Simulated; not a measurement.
# The cost of calculations on GaBSiH5Cl

GaBSiH5Cl (SMILES [SiH3][B](Cl)[GaH2]) has 9 atoms, and is taken here as neutral and with spin multiplicity 1. A run at the CCSD(T)/def2-TZVPP level (233 basis functions) finished in 2.8 min, on 4 threads of an Arm Neoverse N1. Every run below took under five minutes.

Neighbour distances include: Ga–B 2.09 Å, B–Cl 1.76 Å, B–Si 2.02 Å, Ga–H 1.57 Å. Single points, computed with an electronic-structure code. Each run used 4 threads of an Arm Neoverse N1.

| Method | Basis | Energy (hartree) | Correlation energy (hartree) | HOMO–LUMO gap (eV) | Dipole (D) | Wall time | Notes |
| --- | --- | --- | --- | --- | --- | --- | --- |
| LDA | def2-TZVPP (233 functions) | −2696.41367 | – | 2.46 | – | 2.0 s |  |
| revPBE-D4 | def2-TZVPP (233 functions) | −2702.14759 | – | 2.58 | – | 3.1 s |  |
| B97M-V | def2-TZVPP (233 functions) | −2701.87288 | – | 3.02 | – | 17 s |  |
| r²SCAN-D4 | def2-TZVPP (233 functions) | −2702.33236 | – | 2.97 | 0.16 | 8.5 s | also forces |
| BHLYP-D4 | def2-TZVPP (233 functions) | −2702.39017 | – | 6.65 | – | 6.0 s |  |
| HSE06-D4 | def2-TZVPP (233 functions) | −2701.84035 | – | 3.77 | – | 6.0 s |  |
| PBE0-D4 | def2-TZVPP (233 functions) | −2701.85813 | – | 4.54 | – | 5.5 s |  |
| PBE-QIDH | def2-TZVPP (233 functions) | −2701.33887 | – | – | – | 9.0 s | 20 frozen orbitals |
| MP2 | def2-QZVPP (436 functions) | −2700.28471 | −0.92514 | – | – | 34 s | 20 frozen orbitals |
| RPA@PBE | def2-TZVPP (233 functions) | −2700.35166 | −1.12749 | – | – | 7.0 s | 20 frozen orbitals |
| CCSD(T) | def2-TZVPP (233 functions) | −2700.02032 | −0.72386 | – | – | 2.8 min | 20 frozen orbitals |

At the same numerical settings on the same kind of machine, PBE-QIDH/def2-TZVPP took about 4.5 times as long as LDA/def2-TZVPP, RPA@PBE/def2-TZVPP about 3.5 times and CCSD(T)/def2-TZVPP about 83 times. No ratio to LDA/def2-TZVPP is drawn for r²SCAN-D4/def2-TZVPP or MP2/def2-QZVPP, since the runs differ in settings.

The CCSD(T)/def2-TZVPP run was launched with `dft run in.yaml --threads 4 --pin off --events-out ev --progress --plain --max-ram 10444MiB`.

Each time is the wall time of a single run on a shared host, where other jobs can slow it. The program was a development build of December 2026, and later builds may differ in speed. Unless noted, its times include a search for a lower state from other starts. The results hold for the settings shown, and need not be converged.
